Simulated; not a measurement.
# C6H4: results and run times by method

C6H4 has 10 atoms, and is taken here as neutral and with spin multiplicity 3, which need not be its ground state. A run at the MP2/def2-TZVP level (210 basis functions) took 8.0 s, on 4 threads of an Arm Neoverse N1, building on an earlier run. Every run below took under a minute.

Neighbour distances: C–C 1.37 to 1.46 Å, C–H 1.09 to 1.10 Å. Single points, run with an electronic-structure code. Settings: def2-TZVP (210 functions); unrestricted; no search from other starts; started from an earlier run. Each one ran with 4 threads of an Arm Neoverse N1.

| Method | Energy (hartree) | Correlation energy (hartree) | Wall time | Notes |
| --- | --- | --- | --- | --- |
| PBE-D4 | −230.58811 | – | 4.9 s |  |
| r²SCAN-D4 | −230.74435 | – | 11 s |  |
| PBE0-D4 | −230.60231 | – | 7.5 s |  |
| r²SCAN0-D4 | −230.71613 | – | 14 s |  |
| ωB97M-V | −230.77723 | – | 21 s |  |
| MP2 | −230.24209 | −0.86299 | 8.0 s | 6 frozen orbitals |

No ratio to PBE-D4 is drawn for the higher levels, because of a start from an earlier run. ⟨S²⟩ of the unrestricted determinant reaches 2.26, against 2.00 for a pure spin state.

The MP2 run was launched with `dft run in.yaml --threads 4 --pin off --events-out ev --progress --plain --max-ram 8704MiB`.

Each time is the wall time of a single run on a shared host, where other jobs can slow it. The program was a development build of December 2026, and later builds may differ in speed. The results hold for the settings shown, and need not be converged.
